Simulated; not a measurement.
# The cost of calculations on Ni2Al

The system is a crystal of composition Ni2Al. A relaxation of cell and atoms at the r²SCAN level (6 atoms, 12×12×8 k mesh) finished in 2.8 min, on 1 thread of an AMD EPYC 7R43 (Zen 3). Every run below took under five minutes.

Starting cell: 6 atoms, space group P6_3/mmc, edges of 3.941, 3.941 and 5.017 Å, angles of 90°, 90° and 120°, 11.25 Å³ per atom. Relaxation of cell and atoms, computed with an electronic-structure code. Settings: plane waves to 500 eV with PAW; a 12×12×8 k mesh; no spin polarisation. r²SCAN took 2.8 min on 1 thread of an AMD EPYC 7R43 (Zen 3). Result: relaxed volume 11.31 Å³/atom, no gap.

Starting cell: 6 atoms, space group P6_3/mmc, edges of 2.667, 2.667 and 11.621 Å, angles of 90°, 90° and 120°, 11.93 Å³ per atom. Relaxation of cell and atoms, run with an electronic-structure code. Settings: plane waves to 420 eV with PAW; an 18×18×4 k mesh; no spin polarisation. PBE took 78 s on 1 thread of an Intel Xeon Platinum 8259CL (Cascade Lake). Result: relaxed volume 11.95 Å³/atom, no gap.

The r²SCAN run was launched with `dft run input.yaml --threads 1 --pin off --max-ram 2560MiB --backend cpu --events-out ev --progress --plain --runs-dir out`.

Each time is the wall time of a single run on a host shared with other jobs, which makes it rough. The program was a development build of December 2026, and later builds may differ in speed. The results hold for the settings shown, and need not be converged.
